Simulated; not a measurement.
Al2P2 at 8 levels of theory: results, times and hardware

Al2P2 has 4 atoms, and is taken here as neutral and with spin multiplicity 5, which need not be its ground state. A run at the CCSD(T)/def2-TZVPP level (168 basis functions) took 18 s, on 4 threads of an Intel Xeon 6975P-C (Granite Rapids), building on an earlier run.

Neighbour distances: P–P 2.18 Å, Al–P 2.36 to 2.55 Å. Single points, computed with an electronic-structure code. Settings: unrestricted; no search from other starts; started from an earlier run. Each one ran with 4 threads of an Intel Xeon 6975P-C (Granite Rapids).

Method     Basis                       Energy (hartree)  Correlation energy (hartree)  Wall time  Notes
PBE-D4     def2-TZVP (148 functions)   −1166.93439       –                             1.1 s
r²SCAN-D4  def2-TZVP (148 functions)   −1167.39565       –                             2.9 s
B3LYP-D4   def2-TZVP (148 functions)   −1167.57034       –                             1.9 s
BHLYP-D4   def2-TZVP (148 functions)   −1167.48179       –                             4.5 s
PBE0-D4    def2-TZVP (148 functions)   −1167.01771       –                             3.4 s
MP2        def2-TZVP (148 functions)   −1165.61050       −0.36299                      1.6 s      20 frozen orbitals
RPA@PBE    def2-TZVP (148 functions)   −1165.87815       −0.70000                      1.6 s      20 frozen orbitals
CCSD(T)    def2-TZVPP (168 functions)  −1165.68806       −0.44023                      18 s       20 frozen orbitals

No ratio to PBE-D4/def2-TZVP is drawn for the higher levels, because of different settings or a start from an earlier run. The T1 diagnostic reaches 0.071, so coupled cluster is less dependable here than usual.

The CCSD(T)/def2-TZVPP run was launched with:
    dft run in.yaml --threads 4 --pin off --events-out ev --progress --plain --max-ram 3916MiB

Each time is the wall time of a single run on a host shared with other jobs, which makes it rough. The program was a development build of December 2026, and later builds may differ in speed. The results hold for the settings shown, and need not be converged.
